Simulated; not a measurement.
# The cost of calculations on Zr3P3

Zr3P3 has 6 atoms, and is taken here as neutral and with spin multiplicity 4, which need not be its ground state. A run at the CCSD(T)/def2-SVP level (147 basis functions) needed 4.4 min, on 4 threads of an Arm Neoverse V2, building on an earlier run. Every run below took under five minutes.

Neighbour distances: Zr–Zr 2.75 to 3.36 Å, Zr–P 2.42 to 2.57 Å. Single points, computed with an electronic-structure code. Settings: unrestricted; no search from other starts; core potential; started from an earlier run. Each one ran with 4 threads of an Arm Neoverse V2.

| Method | Basis | Energy (hartree) | Correlation energy (hartree) | Wall time | Notes |
| --- | --- | --- | --- | --- | --- |
| PBE-D4 | def2-TZVP (231 functions) | −1164.94252 | – | 10 s |  |
| r²SCAN-D4 | def2-TZVP (231 functions) | −1165.33337 | – | 29 s |  |
| B3LYP-D4 | def2-TZVP (231 functions) | −1165.41820 | – | 21 s |  |
| PBE0-D4 | def2-TZVP (231 functions) | −1164.92089 | – | 21 s |  |
| r²SCANh-D4 | def2-TZVP (231 functions) | −1165.27450 | – | 35 s |  |
| MP2 | def2-TZVP (231 functions) | −1163.25017 | −1.40712 | 14 s | 15 frozen orbitals |
| CCSD(T) | def2-SVP (147 functions) | −1162.63520 | −1.17769 | 4.4 min | 15 frozen orbitals |

No ratio to PBE-D4/def2-TZVP is drawn for the higher levels, because of different settings or a start from an earlier run. ⟨S²⟩ of the unrestricted determinant reaches 3.90, against 3.75 for a pure spin state. The T1 diagnostic reaches 0.054, so coupled cluster is less dependable here than usual.

The CCSD(T)/def2-SVP run was launched with `dft run in.yaml --threads 4 --pin off --events-out ev --progress --plain --max-ram 4787MiB`.

Each time is the wall time of a single run on a host shared with other jobs, which makes it rough. The program was a development build of December 2026, and later builds may differ in speed. Results belong to these settings; their convergence is not shown here.
